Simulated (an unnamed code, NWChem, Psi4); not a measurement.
ZnH2O: results and run times by method

ZnH2O has 4 atoms, and is taken here as neutral and with spin multiplicity 1. A run at the CCSD(T)/def2-TZVPP level (123 basis functions) finished in 3.0 s in the unnamed code, on 4 threads of an Arm Neoverse V2.

Neighbour distances: Zn–O 1.77 Å, Zn–H 1.51 Å, O–H 0.96 Å. The geometry need not be a minimum. Single points, computed with the unnamed code. Hardware for each run: 4 threads of an Arm Neoverse V2.

Method     Basis                       Energy (hartree)  Correlation energy (hartree)  HOMO–LUMO gap (eV)  Wall time  Notes
BLYP-D4    def2-TZVPP (123 functions)  −1855.94236       –                             –                   0.50 s
PBE-D4     def2-TZVPP (123 functions)  −1855.51636       –                             –                   0.50 s
B97M-V     def2-TZVPP (123 functions)  −1855.48365       –                             –                   1.8 s
r²SCAN-D4  def2-TZVPP (123 functions)  −1855.81206       –                             –                   1.0 s
B3LYP-D4   def2-TZVPP (123 functions)  −1855.92046       –                             –                   0.60 s
PBE0-D4    def2-TZVPP (123 functions)  −1855.53113       –                             7.79                0.55 s
ωB97M-V    def2-TZVPP (123 functions)  −1855.73800       –                             –                   1.8 s
B2PLYP     def2-TZVPP (123 functions)  −1855.53511       –                             –                   1.0 s      10 frozen orbitals
MP2        def2-QZVPP (217 functions)  −1854.73349       −0.82286                      –                   1.9 s      10 frozen orbitals
RPA@PBE    def2-TZVPP (123 functions)  −1854.85047       −1.03891                      –                   0.90 s     10 frozen orbitals
CCSD(T)    def2-TZVPP (123 functions)  −1854.61154       −0.74720                      –                   3.0 s      10 frozen orbitals

With matching settings and hardware, ωB97M-V/def2-TZVPP took about as long as B97M-V/def2-TZVPP, B2PLYP/def2-TZVPP about 0.57 times as long and CCSD(T)/def2-TZVPP about 1.7 times as long. A ratio under one can come from fewer iterations or a quieter host. No ratio to B97M-V/def2-TZVPP is drawn for the other higher levels, because of different settings or a very short run.

Neighbour distances: Zn–O 1.77 Å, Zn–H 1.51 Å, O–H 0.96 Å. Single points, run with NWChem 7.3.0.

Method         Basis                     Energy (hartree)  Dipole (D)  Hardware
BLYP-D2        pcseg-1                   −1855.68855       –           1 thread, Intel Xeon Platinum 8488C (Sapphire Rapids)
r²SCAN-D3(BJ)  3-21G (40 functions)      −1846.39110       1.56        1 thread, Intel Xeon 6975P-C (Granite Rapids)
HF             3-21G (40 functions)      −1844.58745       –           1 thread, Intel Xeon Platinum 8488C (Sapphire Rapids)
ωB97X-D3       def2-SVPD (73 functions)  −1855.56246       1.55        1 thread, Intel Xeon Platinum 8259CL (Cascade Lake)

No ratio to BLYP-D2/pcseg-1 is drawn for r²SCAN-D3(BJ)/3-21G or ωB97X-D3/def2-SVPD, since the runs differ in hardware and settings.

Neighbour distances: Zn–O 1.77 Å, Zn–H 1.51 Å, O–H 0.96 Å. Single points, computed with Psi4 1.11. Hardware for each run: 1 thread of an Intel Xeon 6975P-C (Granite Rapids).

Method  Basis                        Energy (hartree)  Correlation energy (hartree)  HOMO–LUMO gap (eV)  Dipole (D)  Notes
LDA     cc-pVTZ (126 functions)      −1865.67868       –                             5.43                1.40        sfX2C
PBE0    aug-cc-pVDZ (100 functions)  −1855.55043       –                             7.63                1.45
MP2     aug-cc-pVDZ (100 functions)  −1854.79066       −0.90491                      –                   –           6 frozen orbitals

No ratio to LDA/cc-pVTZ is drawn for PBE0/aug-cc-pVDZ or MP2/aug-cc-pVDZ, since the runs differ in settings.

The CCSD(T)/def2-TZVPP run was launched with:
    dft run in.yaml --threads 4 --pin off --events-out ev --progress --plain --max-ram 9574MiB

Times are wall-clock times, each measured once on a shared host, where other jobs can slow it. The times of the unnamed code are those of a development build of December 2026. Unless noted, its times include a search for a lower state from other starts. Results belong to these settings; their convergence is not shown here.
